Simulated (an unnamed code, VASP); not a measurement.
What r²SCAN cost for InH2

The system is a crystal of composition InH2. A relaxation of cell and atoms at the r²SCAN level (3 atoms, 8×8×8 k mesh) took 18 s in the unnamed code, on 1 thread of an Arm Neoverse V2.

Starting cell: 3 atoms, space group Fm-3m, edges of 2.871 Å, angles of 60°, 5.58 Å³ per atom. Relaxation of cell and atoms, run with the unnamed code. Settings: plane waves to 500 eV with PAW; an 8×8×8 k mesh; no spin polarisation. r²SCAN took 18 s on 1 thread of an Arm Neoverse V2. Result: relaxed volume 11.75 Å³/atom, no gap.

Starting cell: 3 atoms, space group Fm-3m, edges of 3.827 Å, angles of 60°, 13.21 Å³ per atom. Relaxation of cell and atoms, computed with VASP 6.6.1. Settings: plane waves to 600 eV with PAW (H, In_d); a 6×6×6 k mesh; no spin polarisation; PBE. Result: relaxed volume 12.14 Å³/atom, no gap.

The r²SCAN run was launched with:
    dft run input.yaml --threads 1 --pin off --max-ram 2560MiB --backend cpu --events-out ev --progress --plain --runs-dir out

Each time is the wall time of a single run on a shared host, where other jobs can slow it. The times of the unnamed code are those of a development build of December 2026. The results hold for the settings shown, and need not be converged.
